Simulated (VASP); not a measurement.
# What PBE and r²SCAN cost for Nb2CS2

The system is a slab of composition Nb2CS2. A run at the r²SCAN level (5 atoms, 12×12×1 k mesh) took 54 min in VASP, with 1 MPI rank on an AMD EPYC (Zen 3).

Cell: 5 atoms, edges of 3.206, 3.206 and 36.062 Å, angles of 90°, 90° and 120°. Single points with forces and stress, run with VASP 6.6.1. Settings: a 12×12×1 k mesh; no spin polarisation.

| Method | Basis | Gap (eV) | Largest force (eV/Å) | Wall time | Hardware | Notes |
| --- | --- | --- | --- | --- | --- | --- |
| PBE-D3(BJ) | PAW (C, Nb_sv, S), 520 eV | none | 0.038 | 6.9 min | 1 MPI rank, Intel Xeon | also fields on a grid |
| r²SCAN | PAW (C, Nb_sv, S), 580 eV | none | 0.308 | 54 min | 1 MPI rank, AMD EPYC (Zen 3) |  |

No cost ratio is given, since the runs differ in hardware and settings. The time of r²SCAN includes a first step with PBE, which took 12 min.

Each step of the r²SCAN run was launched with `mpirun -np 1 vasp_std > vasp.out`.

Each time is the wall time of a single run on a host shared with other jobs, which makes it rough. The results hold for the settings shown, and need not be converged.
